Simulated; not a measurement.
# How long does r²SCAN take for CHClSiSn?

CHClSiSn (SMILES Cl[SiH]=[C]=[Sn]) has 5 atoms, and is taken here as neutral and with spin multiplicity 1. A run at the r²SCAN-D4/def2-SVP level (81 basis functions) needed 0.95 s, on 2 threads of an Intel Xeon 6975P-C (Granite Rapids).

Neighbour distances: Sn–C 1.98 Å, Si–Cl 2.03 Å, Si–C 1.75 Å, Si–H 1.46 Å. Single points, run with an electronic-structure code. Each one ran with 2 threads of an Intel Xeon 6975P-C (Granite Rapids).
- r²SCAN-D4 (def2-SVP, 81 functions; no search from other starts; core potential): 0.95 s; energy −1002.38829 hartree, HOMO–LUMO gap 2.04 eV
- HF (STO-3G, 51 functions): 0.44 s; energy −6741.31369 hartree

No cost ratio is given, since the runs differ in settings.

The r²SCAN-D4/def2-SVP run was launched with `dft run input.yaml --threads 2 --pin off --max-ram 4350MiB --events-out events.jsonl --progress --plain --runs-dir runs`.

Times are wall-clock times, each measured once on a host shared with other jobs, which makes it rough. The program was a development build of December 2026, and later builds may differ in speed. Unless noted, its times include a search for a lower state from other starts. The results hold for the settings shown, and need not be converged.
